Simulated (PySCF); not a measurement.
# C3H5GeO3: results and run times by method

C3H5GeO3 (SMILES O=C([O-])C=C[O][GeH3]) has 12 atoms, and is taken here with a charge of −1 and with spin multiplicity 1. A TDDFT calculation at the PBE0/def2-SVPD level (207 basis functions) finished in 32 s in PySCF, on 1 thread of an Arm Neoverse V2. Every run below took under a minute.

Neighbour distances include: Ge–O 1.72 Å, C–O 1.24 to 1.40 Å, C–C 1.31 to 1.56 Å, Ge–H 1.50 to 1.51 Å. TDDFT calculations with polarisability, computed with PySCF 2.14.0 (with in-house routines). Settings: def2-SVPD (207 functions); density fitting. Each one ran with 1 thread of an Arm Neoverse V2.

| Method | Lowest singlet excitation (eV) | HOMO–LUMO gap (eV) | Wall time | Notes |
| --- | --- | --- | --- | --- |
| BLYP | 2.00 | 1.99 | 38 s | 3 singlets; also fields on a grid |
| B97-2 | 3.56 | 4.03 | 38 s | 3 singlets and 5 triplets |
| PBE0 | 3.76 | 4.31 | 32 s | 6 singlets and 2 triplets |

No ratio to BLYP is drawn for B97-2 or PBE0, since the runs differ in settings.

Times are wall-clock times, each measured once on a host shared with other jobs, which makes it rough. Results belong to these settings; their convergence is not shown here.
